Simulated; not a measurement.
# How long does CCSD(T) take for C2H6ClInN?

C2H6ClInN (SMILES [CH2][N](C)[InH][Cl]) has 11 atoms, and is taken here as neutral and with spin multiplicity 2. A run at the CCSD(T)/def2-TZVPP level (269 basis functions) finished in 25 s, on one NVIDIA H100 GPU and 2 threads of an AMD EPYC 7R13 (Zen 3). Every run below took under a minute.

Neighbour distances include: In–Cl 2.41 Å, In–N 2.39 Å, C–N 1.26 to 1.44 Å, In–H 1.76 Å. Single points, computed with an electronic-structure code. Settings: unrestricted; core potential.

| Method | Basis | Energy (hartree) | Correlation energy (hartree) | Dipole (D) | Wall time | Hardware | Notes |
| --- | --- | --- | --- | --- | --- | --- | --- |
| BLYP-D4 | def2-TZVPP (269 functions) | −784.90014 | – | – | 11 s | 2 threads, AMD EPYC 7R13 (Zen 3) |  |
| revPBE-D4 | def2-TZVPP (269 functions) | −784.93686 | – | – | 11 s | 2 threads, AMD EPYC 7R13 (Zen 3) |  |
| B97M-V | def2-TZVPP (269 functions) | −784.86192 | – | – | 32 s | 2 threads, AMD EPYC 7R13 (Zen 3) |  |
| r²SCAN-D4 | def2-TZVPP (269 functions) | −784.95008 | – | 5.95 | 18 s | 2 threads, AMD EPYC 7R13 (Zen 3) | also forces |
| HSE06-D4 | def2-TZVPP (269 functions) | −784.66040 | – | – | 15 s | 2 threads, AMD EPYC 7R13 (Zen 3) |  |
| PBE0-D4 | def2-TZVPP (269 functions) | −784.67769 | – | – | 15 s | 2 threads, AMD EPYC 7R13 (Zen 3) |  |
| ωB97X-V | def2-TZVPP (269 functions) | −784.85260 | – | – | 29 s | 2 threads, AMD EPYC 7R13 (Zen 3) |  |
| B2PLYP | def2-TZVPP (269 functions) | −784.52249 | – | – | 24 s | 2 threads, AMD EPYC 7R13 (Zen 3) | 12 frozen orbitals |
| MP2 | def2-QZVPP (503 functions) | −783.74817 | −1.24882 | – | 14 s | 1 × NVIDIA H100 + 2 threads, AMD EPYC 7R13 (Zen 3) | 12 frozen orbitals |
| RPA@PBE | def2-TZVPP (269 functions) | −784.01756 | −1.61209 | – | 22 s | 2 threads, AMD EPYC 7R13 (Zen 3) | 12 frozen orbitals |
| CCSD(T) | def2-TZVPP (269 functions) | −783.56748 | −1.08858 | – | 25 s | 1 × NVIDIA H100 + 2 threads, AMD EPYC 7R13 (Zen 3) | 12 frozen orbitals |

No ratio to BLYP-D4/def2-TZVPP is drawn for the higher levels, because of different hardware or settings or searches for a lower state.

The CCSD(T)/def2-TZVPP run was launched with `dft run in.yaml --threads 2 --pin off --events-out ev --progress --plain --max-ram 22528MiB --backend cuda --devices 0, --max-vram 18GiB`.

Times are wall-clock times, each measured once on a shared host, where other jobs can slow it. Other jobs may have used the GPU too. The program was a development build of December 2026, and later builds may differ in speed. Unless noted, its times include a search for a lower state from other starts. Results belong to these settings; their convergence is not shown here.
